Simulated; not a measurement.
# What HF and PBE0 cost for TaNH4OF4

TaNH4OF4 has 11 atoms, and is taken here as neutral and with spin multiplicity 1. A geometry optimisation at the PBE0/def2-SVP level (136 basis functions) needed 48 s, on 4 threads of an Arm Neoverse V1.

Neighbour distances at the start: Ta–F 1.85 to 1.89 Å, Ta–N 2.09 Å, O–H 0.97 to 0.99 Å, N–H 1.02 Å. No bond of normal length joins TaNH2F4 and H2O, which come within 2.26 Å. Geometry optimisation, run with an electronic-structure code. Settings: def2-SVP (136 functions); core potential. PBE0 took 48 s on 4 threads of an Arm Neoverse V1. Result: energy −588.16448 hartree, dipole 5.53 D.

Neighbour distances at the start: Ta–F 1.85 to 1.88 Å, Ta–N 2.09 Å, O–H 0.95 to 0.97 Å, N–H 1.00 Å. No bond of normal length joins TaNH2F4 and H2O, which come within 2.27 Å. Geometry optimisation, run with an electronic-structure code. Settings: def2-SVP (136 functions); core potential. HF took 20 s on 4 threads of an Arm Neoverse V2. Result: energy −585.68470 hartree, dipole 6.48 D.

The PBE0 run was launched with `dft run input.yaml --threads 4 --pin off --max-ram 5120MiB --backend cpu --events-out ev --progress --plain --runs-dir out`.

Each time is the wall time of a single run on a shared host, where other jobs can slow it. The program was a development build of December 2026, and later builds may differ in speed. Unless noted, its times include a search for a lower state from other starts. The results hold for the settings shown, and need not be converged.
